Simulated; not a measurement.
# What PBEsol and HSE06 cost for Cd24Se10S14

The system is an interface cell of composition Cd24Se10S14. A run at the HSE06 level (48 atoms, 3×4×1 k mesh) finished in 5.4 min, on one NVIDIA H100 GPU and 4 threads of an AMD EPYC 7R13 (Zen 3). Every run below took under ten minutes.

Cell: 48 atoms, edges of 6.711, 4.124 and 44.536 Å, angles of 90°. Single point with forces, populations and analysis of states, run with an electronic-structure code. Settings: plane waves to 420 eV with PAW; a 3×4×1 k mesh; no spin polarisation. HSE06 took 5.4 min on one NVIDIA H100 GPU and 4 threads of an AMD EPYC 7R13 (Zen 3). Result: gap 1.62 eV, largest force 0.026 eV/Å.

Another structure of this composition, at the start: 48 atoms, edges of 6.711, 4.124 and 44.207 Å, angles of 90°. Relaxation of the atoms and part of the cell, run with an electronic-structure code. Further output: populations. Settings: plane waves to 420 eV with PAW; a 4×6×1 k mesh; no spin polarisation. PBEsol took 35 s on one NVIDIA H100 GPU and 4 threads of an AMD EPYC 7R13 (Zen 3). Result: gap 0.54 eV.

The HSE06 run was launched with `dft run in.yaml --threads 4 --pin off --max-ram 61750MiB --runs-dir r --events-out ev --progress --plain --backend cuda --devices 0, --max-vram 37GiB`.

Times are wall-clock times, each measured once on a host shared with other jobs, which makes it rough. Other jobs may have used the GPU too. The times of the program are those of a development build of December 2026. Gaps lie between the cell's highest filled and lowest empty level on the k mesh. Results belong to these settings; their convergence is not shown here.
